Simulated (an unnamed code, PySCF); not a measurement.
# C3H6O2S at 4 levels of theory: results, times and hardware

C3H6O2S (SMILES CSCOC=O) has 12 atoms, and is taken here as neutral and with spin multiplicity 1. A run at the CCSD(T)/def2-SVP level (118 basis functions) needed 17 s in the unnamed code, on 2 threads of an Intel Xeon Platinum 8259CL (Cascade Lake).

Neighbour distances: C–S 1.81 to 1.82 Å, C–O 1.20 to 1.43 Å, C–H 1.10 to 1.11 Å. Single points, run with the unnamed code. Hardware for each run: 2 threads of an Intel Xeon Platinum 8259CL (Cascade Lake).

| Method | Basis | Energy (hartree) | Correlation energy (hartree) | Wall time | Notes |
| --- | --- | --- | --- | --- | --- |
| MP2 | def2-TZVPP (281 functions) | −665.61331 | −1.14259 | 9.9 s | 10 frozen orbitals |
| CCSD(T) | def2-SVP (118 functions) | −665.00186 | −0.98688 | 17 s | 10 frozen orbitals |

No cost ratio is given, since the runs differ in settings.

Another geometry was used too. Neighbour distances: C–S 1.82 Å, C–O 1.19 to 1.42 Å, C–H 1.08 to 1.10 Å. TDDFT calculation with polarisability, computed with PySCF 2.14.0 (with in-house routines). Settings: def2-SVPD (181 functions); density fitting; PBE0 (6 singlets and 2 triplets). Result: lowest singlet excitation 5.39 eV, HOMO–LUMO gap 6.62 eV.

Neighbour distances: C–S 1.82 Å, C–O 1.19 to 1.42 Å, C–H 1.08 to 1.10 Å. Single point, run with the unnamed code. Settings: def2-SVP (118 functions); no search from other starts. r²SCAN-D4 took 2.1 s on 2 threads of an Intel Xeon Platinum 8259CL (Cascade Lake). Result: energy −666.05871 hartree.

The CCSD(T)/def2-SVP run was launched with `dft run input.yaml --threads 2 --pin off --max-ram 4350MiB --events-out events.jsonl --progress --plain --runs-dir runs`.

Each time is the wall time of a single run on a host shared with other jobs, which makes it rough. The unnamed code was a development build of December 2026, and later builds may differ in speed. Unless noted, its times include a search for a lower state from other starts. Results belong to these settings; their convergence is not shown here.
